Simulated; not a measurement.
The cost of calculations on SnH2Cl2

SnH2Cl2 has 5 atoms, and is taken here with a charge of +1 and with spin multiplicity 2. A run at the MP2/def2-TZVP level (136 basis functions) finished in 14 s, on 1 thread of an Arm Neoverse V2. Every run below took under a minute.

Neighbour distances: Sn–Cl 2.28 to 2.40 Å, Sn–H 1.69 to 1.81 Å. Single points, run with an electronic-structure code. Settings: def2-TZVP (136 functions); unrestricted; core potential. Each one ran with 1 thread of an Arm Neoverse V2.

Method   Energy (hartree)  Correlation energy (hartree)  Wall time  Notes
PBE      −1135.23441       –                             9.3 s
r²SCAN   −1135.63046       –                             22 s
HF       −1133.23828       –                             22 s
B3LYP    −1135.71101       –                             13 s
PBE0-D4  −1135.31162       –                             13 s
ωB97M-V  −1135.49999       –                             50 s
MP2      −1133.89534       −0.65705                      14 s       14 frozen orbitals

No ratio to PBE is drawn for the higher levels, because of searches for a lower state.

The MP2 run was launched with:
    dft run molecule.yaml --threads 1 --pin off --max-ram 3480MiB --events-out events.jsonl --progress --plain --runs-dir runs

Each time is the wall time of a single run on a shared host, where other jobs can slow it. The times of the program are those of a development build of December 2026. Unless noted, its times include a search for a lower state from other starts. Results belong to these settings; their convergence is not shown here.
